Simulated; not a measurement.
# Timings for CaSi11O24: PBE, HSE06 and more

The system is a supercell of composition CaSi11O24 with a charge of −1 per cell. A run at the HSE06 level (36 atoms, 1×1×1 shifted k mesh) finished in 58 s, on 8 threads of an AMD EPYC 9R45 (Zen 5), building on an earlier run. Every run below took under a minute.

Cell: 36 atoms, edges of 7.454, 7.454 and 10.042 Å, angles of 70.3°, 70.3° and 71.4°, 13.36 Å³ per atom. Single points with forces, run with an electronic-structure code. Settings: a 1×1×1 shifted k mesh; spin-polarised; total moment held. Each run used 8 threads of an AMD EPYC 9R45 (Zen 5).
- LDA (plane waves to 420 eV with PAW (an earlier set)): 2.6 s; gap 0.13 eV, largest force 0.458 eV/Å, net moment 1.00 μB
- PBE (plane waves to 550 eV with PAW (an earlier set)): 4.0 s; gap 0.13 eV, largest force 0.020 eV/Å, net moment 1.00 μB
- r²SCAN (plane waves to 500 eV with PAW (an earlier set)): 6.6 s; gap 0.15 eV, largest force 0.558 eV/Å, net moment 1.00 μB
- HSE06 (plane waves to 420 eV with PAW (an earlier set); started from an earlier run; also populations, field gradients and analysis of states): 58 s; gap 0.55 eV, largest force 0.875 eV/Å, net moment 1.00 μB

No ratio to PBE is drawn for r²SCAN or HSE06, since the runs differ in settings. From LDA to HSE06 the gap goes from 0.13 to 0.55 eV. At one k point in this cell, the results of HSE06 may be off.

The HSE06 run was launched with `dft run input.yaml --threads 8 --pin off --max-ram 19783MiB --backend cpu --events-out ev --progress --plain --runs-dir out`.

Each time is the wall time of a single run on a host shared with other jobs, which makes it rough. The program was a development build of December 2026, and later builds may differ in speed. With spin, its times can include a search for a lower state. Gaps lie between the cell's highest filled and lowest empty level on the k mesh. The 1×1×1 mesh is coarse, and a denser one would cost more. The results hold for the settings shown, and need not be converged.
